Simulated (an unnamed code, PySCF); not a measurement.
# How long does RPA@PBE0 take for C3H2N2?

C3H2N2 (SMILES N#CCC#N) has 7 atoms, and is taken here as neutral and with spin multiplicity 3, which need not be its ground state. A run at the RPA@PBE0/aug-cc-pVDZ level (133 basis functions) took 24 s in the unnamed code, on 4 threads of an Arm Neoverse V1.

Neighbour distances: C–N 1.15 Å, C–C 1.46 Å, C–H 1.09 Å. Single point, run with the unnamed code. Settings: aug-cc-pVDZ (133 functions); unrestricted. RPA@PBE0 (5 frozen orbitals) took 24 s on 4 threads of an Arm Neoverse V1. Result: energy −224.36401 hartree, correlation energy −0.92620 hartree.

Neighbour distances: C–N 1.15 Å, C–C 1.46 Å, C–H 1.09 Å. Single point, computed with PySCF 2.14.0. Settings: def2-TZVP (167 functions); unrestricted; density fitting; B3LYP-D4. Result: energy −224.83024 hartree, dipole 3.55 D.

The RPA@PBE0/aug-cc-pVDZ run was launched with `dft run in.yaml --threads 4 --pin off --events-out ev --progress --plain --max-ram 10444MiB`.

Each time is the wall time of a single run on a shared host, where other jobs can slow it. The unnamed code was a development build of December 2026, and later builds may differ in speed. Unless noted, its times include a search for a lower state from other starts. Results belong to these settings; their convergence is not shown here.
